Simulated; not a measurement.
How long does RPA@PBE take for Al7P8H22?

Al7P8H22 has 37 atoms, and is taken here with a charge of +1 and with spin multiplicity 1. A run at the RPA@PBE/def2-SVP level (380 basis functions) needed 8.5 s, on one NVIDIA H100 GPU and 2 threads of an AMD EPYC 7R13 (Zen 3), building on an earlier run. Every run below took under a minute.

Neighbour distances: Al–P 2.37 to 2.45 Å, P–H 1.43 to 1.44 Å, Al–H 1.59 to 1.62 Å. Single points, run with an electronic-structure code. Hardware for each run: one NVIDIA H100 GPU and 2 threads of an AMD EPYC 7R13 (Zen 3).

Method     Basis                      Energy (hartree)  Correlation energy (hartree)  HOMO–LUMO gap (eV)  Wall time  Notes
PBE-D4     def2-SVP (380 functions)   −4437.61626       –                             4.19                3.5 s      no search from other starts; started from an earlier run
r²SCAN-D4  def2-TZVP (687 functions)  −4440.97239       –                             4.25                7.5 s      no search from other starts; density fitting; started from an earlier run; also forces
HF         6-31G (239 functions)      −4431.58698       –                             11.69               3.9 s      no search from other starts
B3LYP-D4   6-31G (239 functions)      −4441.02182       –                             6.09                4.8 s      no search from other starts
PBE0-D4    def2-SVP (380 functions)   −4438.06662       –                             5.97                5.5 s      no search from other starts; started from an earlier run
ωB97M-V    def2-SVPD (536 functions)  −4439.52623       –                             –                   16 s       density fitting; also forces
MP2        def2-SVP (380 functions)   −4432.37069       −1.45431                      –                   4.4 s      75 frozen orbitals; no search from other starts; started from an earlier run
RPA@PBE    def2-SVP (380 functions)   −4433.50163       −2.74995                      –                   8.5 s      75 frozen orbitals; no search from other starts; started from an earlier run

No ratio to PBE-D4/def2-SVP is drawn for the higher levels, because of different settings or a start from an earlier run.

The RPA@PBE/def2-SVP run was launched with:
    dft run in.yaml --threads 2 --pin off --events-out ev --progress --plain --max-ram 22528MiB --backend cuda --devices 0, --max-vram 18GiB

Times are wall-clock times, each measured once on a host shared with other jobs, which makes it rough. Other jobs may have used the GPU too. The program was a development build of December 2026, and later builds may differ in speed. Unless noted, its times include a search for a lower state from other starts. Results belong to these settings; their convergence is not shown here.
